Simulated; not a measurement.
# C2H6AlFOSi: results and run times by method

C2H6AlFOSi (SMILES C[SiH]1C[O][Al]1[F]) has 12 atoms, and is taken here as neutral and with spin multiplicity 1. A run at the CCSD(T)/def2-TZVPP level (292 basis functions) needed 5.7 min, on 4 threads of an Arm Neoverse V1.

Neighbour distances include: Al–Si 2.39 Å, Al–F 1.64 Å, Al–O 1.72 Å, Si–C 1.87 to 1.93 Å. Single points, run with an electronic-structure code. Hardware for each run: 4 threads of an Arm Neoverse V1.

| Method | Basis | Energy (hartree) | Correlation energy (hartree) | HOMO–LUMO gap (eV) | Dipole (D) | Wall time | Notes |
| --- | --- | --- | --- | --- | --- | --- | --- |
| PBE-D4 | def2-TZVPP (292 functions) | −786.48872 | – | 4.41 | 2.92 | 3.5 s | also forces |
| r²SCAN-D4 | def2-TZVPP (292 functions) | −786.87317 | – | 4.85 | 2.91 | 7.0 s | also forces |
| B3LYP-D4 | def2-TZVPP (292 functions) | −787.11097 | – | 5.92 | 3.04 | 7.0 s | also forces |
| PBE0-D4 | def2-TZVPP (292 functions) | −786.54797 | – | 6.27 | – | 4.5 s |  |
| ωB97X-V | def2-TZVPP (292 functions) | −786.88071 | – | 10.42 | – | 11 s |  |
| B2PLYP | def2-TZVPP (292 functions) | −786.63803 | – | – | – | 8.5 s | 14 frozen orbitals |
| MP2 | def2-QZVPP (548 functions) | −785.74302 | −1.10319 | – | – | 34 s | 14 frozen orbitals |
| CCSD(T) | def2-TZVPP (292 functions) | −785.71430 | −1.10252 | – | – | 5.7 min | 14 frozen orbitals |

On like hardware and at like settings, r²SCAN-D4/def2-TZVPP took about 2.0 times as long as PBE-D4/def2-TZVPP, and B3LYP-D4/def2-TZVPP about 2.0 times. No ratio to PBE-D4/def2-TZVPP is drawn for the other higher levels, since the runs differ in settings.

The CCSD(T)/def2-TZVPP run was launched with `dft run in.yaml --threads 4 --pin off --events-out ev --progress --plain --max-ram 10444MiB`.

Each time is the wall time of a single run on a shared host, where other jobs can slow it. The times of the program are those of a development build of December 2026. Unless noted, its times include a search for a lower state from other starts. The results hold for the settings shown, and need not be converged.
